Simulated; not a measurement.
# Timings for C2H5NSi: PBE, CCSD(T) and more

C2H5NSi has 9 atoms, and is taken here as neutral and with spin multiplicity 1. A run at the CCSD(T)/def2-TZVPP level (205 basis functions) took 73 s, on 2 threads of an Arm Neoverse V1. Every run below took under five minutes.

Neighbour distances include: Si–N 1.94 Å, C–N 1.47 to 1.48 Å, C–C 1.28 Å, Si–H 1.53 Å. Single points, computed with an electronic-structure code. Settings: def2-TZVPP (205 functions). Each run used 2 threads of an Arm Neoverse V1.
- PBE-D4: 2.5 s; energy −423.04331 hartree
- r²SCAN-D4: 4.7 s; energy −423.24495 hartree
- B3LYP-D4: 3.4 s; energy −423.38851 hartree
- PBE0-D4: 3.8 s; energy −423.07404 hartree, HOMO–LUMO gap 3.72 eV
- ωB97M-V: 9.5 s; energy −423.27290 hartree
- CCSD(T) (8 frozen orbitals): 73 s; energy −422.62249 hartree, correlation energy −0.71664 hartree

With matching settings and hardware, r²SCAN-D4 took about 1.9 times as long as PBE-D4, ωB97M-V about 3.8 times and CCSD(T) about 29 times.

The CCSD(T) run was launched with `dft run in.yaml --threads 2 --pin off --events-out ev --progress --plain --max-ram 4352MiB`.

Each time is the wall time of a single run on a shared host, where other jobs can slow it. The program was a development build of December 2026, and later builds may differ in speed. Unless noted, its times include a search for a lower state from other starts. The results hold for the settings shown, and need not be converged.
